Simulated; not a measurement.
How long does PBE0 take for NbB8?

NbB8 has 9 atoms, and is taken here with a charge of +1 and with spin multiplicity 3, which need not be its ground state. A run at the PBE0-D4/def2-TZVP level (288 basis functions) took 95 s, on 4 threads of an Arm Neoverse V1.

Neighbour distances: Nb–B 2.06 Å, B–B 1.55 to 1.94 Å. Single points, run with an electronic-structure code. Settings: def2-TZVP (288 functions); unrestricted; no search from other starts; core potential. Hardware for each run: 4 threads of an Arm Neoverse V1.

Method     Energy (hartree)  Wall time  Notes
PBE-D4     −255.04758        63 s       started from an earlier run
r²SCAN-D4  −255.22290        2.7 min    started from an earlier run
PBE0-D4    −255.03308        95 s

No ratio to PBE-D4 is drawn for r²SCAN-D4 or PBE0-D4, because of different settings or a start from an earlier run.

The PBE0-D4 run was launched with:
    dft run in.yaml --threads 4 --pin off --events-out ev --progress --plain --max-ram 4787MiB

Times are wall-clock times, each measured once on a shared host, where other jobs can slow it. The times of the program are those of a development build of December 2026. The results hold for the settings shown, and need not be converged.
